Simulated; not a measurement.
# How long does r²SCAN take for C2H5Cl2Ga?

C2H5Cl2Ga (SMILES [CH3][Ga-]1([Cl])[CH2][Cl+]1) has 10 atoms, and is taken here as neutral and with spin multiplicity 1. A run at the r²SCAN-D4/def2-SVP level (121 basis functions) took 3.3 s, on 2 threads of an Intel Xeon Platinum 8259CL (Cascade Lake). Every run below took under ten seconds.

Neighbour distances: Ga–Cl 2.09 to 2.50 Å, Ga–C 2.03 to 2.04 Å, C–Cl 1.83 Å, C–H 1.09 Å. Single points, computed with an electronic-structure code. Each run used 2 threads of an Intel Xeon Platinum 8259CL (Cascade Lake).
- r²SCAN-D4 (def2-SVP, 121 functions; no search from other starts): 3.3 s; energy −2923.82390 hartree, HOMO–LUMO gap 5.82 eV
- HF (STO-3G, 51 functions): 0.75 s; energy −2887.83886 hartree

No ratio is drawn from the two times, since the runs differ in settings.

The r²SCAN-D4/def2-SVP run was launched with `dft run input.yaml --threads 2 --pin off --max-ram 5220MiB --events-out events.jsonl --progress --plain --runs-dir runs`.

Each time is the wall time of a single run on a shared host, where other jobs can slow it. The times of the program are those of a development build of December 2026. Unless noted, its times include a search for a lower state from other starts. Results belong to these settings; their convergence is not shown here.
